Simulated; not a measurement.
# Timings for Si2S3O: LDA and r²SCAN

The system is a periodic cell of composition Si2S3O. A relaxation of cell and atoms at the r²SCAN level (12 atoms, 4×4×4 k mesh) finished in 7.1 min, on 2 threads of an Arm Neoverse V1. Every run below took under ten minutes.

Starting cell: 12 atoms, space group P1, edges of 5.403, 5.403 and 8.363 Å, angles of 90°, 20.34 Å³ per atom. Relaxation of cell and atoms, run with an electronic-structure code. Settings: plane waves to 500 eV with PAW; a 4×4×4 k mesh; no spin polarisation. r²SCAN took 7.1 min on 2 threads of an Arm Neoverse V1. Result: relaxed volume 20.46 Å³/atom, gap 4.03 eV.

Starting cell: 12 atoms, space group P1, edges of 5.271, 5.271 and 8.261 Å, angles of 90°, 19.13 Å³ per atom. Relaxation of cell and atoms, run with an electronic-structure code. Settings: plane waves to 420 eV with PAW; a 6×6×4 k mesh; no spin polarisation. LDA took 2.9 min on 2 threads of a virtual AMD Turin (Zen 5). Result: relaxed volume 19.19 Å³/atom, gap 3.13 eV.

The r²SCAN run was launched with `dft run input.yaml --threads 2 --pin off --max-ram 5120MiB --backend cpu --events-out ev --progress --plain --runs-dir out`.

Each time is the wall time of a single run on a host shared with other jobs, which makes it rough. The times of the program are those of a development build of December 2026. Gaps are read on the k mesh, which can miss the band edges. Results belong to these settings; their convergence is not shown here.
